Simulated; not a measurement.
# Timings for GaSi2PH6: HF and r²SCAN

GaSi2PH6 has 10 atoms, and is taken here as neutral and with spin multiplicity 1. A run at the r²SCAN-D4/def2-SVP level (116 basis functions) finished in 2.8 s, on 2 threads of an Arm Neoverse V2. Every run below took under ten seconds.

Neighbour distances include: Ga–P 2.35 Å, Ga–Si 2.50 Å, Si–P 2.26 Å, Si–Si 2.34 Å. Single points, computed with an electronic-structure code. Hardware for each run: 2 threads of an Arm Neoverse V2.
- r²SCAN-D4 (def2-SVP, 116 functions; no search from other starts): 2.8 s; energy −2848.14681 hartree, HOMO–LUMO gap 2.73 eV
- HF (STO-3G, 51 functions): 0.42 s; energy −2812.46134 hartree

No ratio is drawn from the two times, since the runs differ in settings.

The r²SCAN-D4/def2-SVP run was launched with `dft run input.yaml --threads 2 --pin off --max-ram 4350MiB --events-out events.jsonl --progress --plain --runs-dir runs`.

Times are wall-clock times, each measured once on a shared host, where other jobs can slow it. The times of the program are those of a development build of December 2026. Unless noted, its times include a search for a lower state from other starts. Results belong to these settings; their convergence is not shown here.
